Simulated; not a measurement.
# What PBE and CCSD(T) cost for SiTe2

SiTe2 has 3 atoms, and is taken here as neutral and with spin multiplicity 5, which need not be its ground state. A run at the CCSD(T)/def2-TZVPP level (142 basis functions) needed 13 s, on 4 threads of an AMD EPYC 9R45 (Zen 5), building on an earlier run. Every run below took under a minute.

Neighbour distances: Te–Te 3.42 Å, Si–Te 2.47 Å. Single points, run with an electronic-structure code. Settings: unrestricted; no search from other starts; core potential; started from an earlier run. Each one ran with 4 threads of an AMD EPYC 9R45 (Zen 5).

| Method | Basis | Energy (hartree) | Correlation energy (hartree) | Wall time | Notes |
| --- | --- | --- | --- | --- | --- |
| LDA | def2-TZVP (137 functions) | −823.57544 | – | 0.45 s |  |
| PBE-D4 | def2-TZVP (137 functions) | −825.35322 | – | 0.70 s |  |
| r²SCAN-D4 | def2-TZVP (137 functions) | −825.68820 | – | 1.6 s |  |
| HF | def2-TZVP (137 functions) | −822.91539 | – | 1.4 s |  |
| BHLYP-D4 | def2-TZVP (137 functions) | −825.38368 | – | 2.6 s |  |
| CAM-B3LYP-D4 | def2-TZVP (137 functions) | −825.48088 | – | 2.5 s |  |
| PBE0-D4 | def2-TZVP (137 functions) | −825.40466 | – | 1.1 s |  |
| MP2 | def2-TZVP (137 functions) | −823.87199 | −0.95657 | 1.4 s | 13 frozen orbitals |
| RPA@PBE | def2-TZVP (137 functions) | −824.15752 | −1.29307 | 1.3 s | 13 frozen orbitals |
| CCSD(T) | def2-TZVPP (142 functions) | −823.87649 | −0.96095 | 13 s | 13 frozen orbitals |

No ratio to PBE-D4/def2-TZVP is drawn for the higher levels, because of different settings or a start from an earlier run.

The CCSD(T)/def2-TZVPP run was launched with `dft run in.yaml --threads 4 --pin off --events-out ev --progress --plain --max-ram 3916MiB`.

Each time is the wall time of a single run on a shared host, where other jobs can slow it. The program was a development build of December 2026, and later builds may differ in speed. Results belong to these settings; their convergence is not shown here.
